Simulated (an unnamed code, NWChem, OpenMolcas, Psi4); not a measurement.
# What LDA and CCSD(T) cost for CH3Na

CH3Na (SMILES [CH3][Na]) has 5 atoms, and is taken here as neutral and with spin multiplicity 1. A run at the CCSD(T)/def2-QZVPP level (205 basis functions) needed 2.4 s in the unnamed code, on one NVIDIA H100 GPU and 2 threads of an AMD EPYC 7R13 (Zen 3).

Neighbour distances: Na–C 2.30 Å, C–H 1.09 Å. Single points, computed with the unnamed code.

| Method | Basis | Energy (hartree) | Correlation energy (hartree) | HOMO–LUMO gap (eV) | Dipole (D) | Wall time | Hardware | Notes |
| --- | --- | --- | --- | --- | --- | --- | --- | --- |
| LDA | def2-TZVPP (105 functions) | −200.93919 | – | 2.08 | – | 0.35 s | 2 threads, AMD EPYC 7R13 (Zen 3) |  |
| revPBE-D4 | def2-TZVPP (105 functions) | −202.13600 | – | 1.92 | – | 0.70 s | 2 threads, AMD EPYC 7R13 (Zen 3) |  |
| B97M-V | def2-TZVPP (105 functions) | −202.14122 | – | 2.01 | – | 2.1 s | 2 threads, AMD EPYC 7R13 (Zen 3) |  |
| r²SCAN-D4 | def2-TZVPP (105 functions) | −202.11981 | – | 2.34 | 5.78 | 1.3 s | 2 threads, AMD EPYC 7R13 (Zen 3) | also forces |
| CAM-B3LYP-D4 | def2-TZVPP (105 functions) | −202.14698 | – | 5.12 | – | 0.80 s | 2 threads, AMD EPYC 7R13 (Zen 3) |  |
| HSE06-D4 | def2-TZVPP (105 functions) | −202.01713 | – | 2.64 | – | 0.85 s | 2 threads, AMD EPYC 7R13 (Zen 3) |  |
| PBE0-D4 | def2-TZVPP (105 functions) | −202.02499 | – | 3.34 | – | 0.65 s | 2 threads, AMD EPYC 7R13 (Zen 3) |  |
| B2PLYP | def2-TZVPP (105 functions) | −202.07006 | – | – | – | 1.1 s | 2 threads, AMD EPYC 7R13 (Zen 3) | 2 frozen orbitals |
| RPA@PBE | def2-TZVPP (105 functions) | −202.02392 | −0.60742 | – | – | 1.3 s | 2 threads, AMD EPYC 7R13 (Zen 3) | 2 frozen orbitals |
| CCSD(T) | def2-TZVPP (105 functions) | −201.83570 | −0.40396 | – | – | 2.5 s | 2 threads, AMD EPYC 7R13 (Zen 3) | 2 frozen orbitals |
| CCSD(T) | def2-QZVPP (205 functions) | −201.88316 | −0.44242 | – | – | 2.4 s | 1 × NVIDIA H100 + 2 threads, AMD EPYC 7R13 (Zen 3) | 2 frozen orbitals |

With matching settings and hardware, B2PLYP/def2-TZVPP took about 0.56 times as long as B97M-V/def2-TZVPP, RPA@PBE/def2-TZVPP about 0.64 times and CCSD(T)/def2-TZVPP about 1.2 times. A ratio under one can come from fewer iterations or a quieter host. No ratio to B97M-V/def2-TZVPP is drawn for the other higher levels, because of different hardware or settings or a very short run.

Neighbour distances: Na–C 2.30 Å, C–H 1.09 Å. Single points, computed with NWChem 7.3.0.

| Method | Basis | Energy (hartree) | Correlation energy (hartree) | HOMO–LUMO gap (eV) | Dipole (D) | Hardware | Notes |
| --- | --- | --- | --- | --- | --- | --- | --- |
| SVWN5 | 6-31G* (38 functions) | −200.90539 | – | 1.92 | 4.09 | 1 thread, Intel Xeon Platinum 8259CL (Cascade Lake) | also forces |
| r²SCAN | cc-pVDZ (47 functions) | −202.10041 | – | – | 5.40 | 1 thread, Intel Xeon Platinum 8488C (Sapphire Rapids) |  |
| B3LYP | 6-31G* (38 functions) | −202.16537 | – | 2.86 | 4.55 | 1 thread, Intel Xeon Platinum 8259CL (Cascade Lake) | also forces |
| MP2 | 6-31G* (38 functions) | −201.54914 | −0.15008 | – | – | 1 thread, Intel Xeon Platinum 8488C (Sapphire Rapids) | 2 frozen orbitals |

The geometry is the same as just above. Single points, run with OpenMolcas 26.06. Each one ran with 1 thread of an Intel Xeon 6975P-C (Granite Rapids).

| Method | Basis | Energy (hartree) | Correlation energy (hartree) | HOMO–LUMO gap (eV) | Dipole (D) | Notes |
| --- | --- | --- | --- | --- | --- | --- |
| SVWN5 | 6-31G* (38 functions) | −200.90539 | – | 1.92 | 4.09 | also forces |
| TPSS | 6-31G** (47 functions) | −202.17495 | – | 1.92 | 4.62 | also forces |
| B3LYP | 6-31G* (38 functions) | −202.16537 | – | 2.86 | 4.55 | also forces |
| MP2 | cc-pVDZ-DK (47 functions) | −201.81138 | −0.17177 | – | – | 2 frozen orbitals; DKH2 |

The geometry is the same as just above. Single points, run with Psi4 1.11.

| Method | Basis | Energy (hartree) | HOMO–LUMO gap (eV) | Dipole (D) | Hardware | Notes |
| --- | --- | --- | --- | --- | --- | --- |
| TPSS | STO-3G (17 functions) | −199.65243 | – | 6.86 | 1 thread, Intel Xeon Platinum 8259CL (Cascade Lake) | also forces |
| CAM-B3LYP | 6-31+G* (46 functions) | −202.11509 | 5.02 | 5.94 | 1 thread, Intel Xeon Platinum 8488C (Sapphire Rapids) |  |

The CCSD(T)/def2-QZVPP run was launched with `dft run in.yaml --threads 2 --pin off --events-out ev --progress --plain --max-ram 22528MiB --backend cuda --devices 0, --max-vram 18GiB`.

Each time is the wall time of a single run on a shared host, where other jobs can slow it. Other jobs may have used the GPU too. The times of the unnamed code are those of a development build of December 2026. Unless noted, its times include a search for a lower state from other starts. Results belong to these settings; their convergence is not shown here.
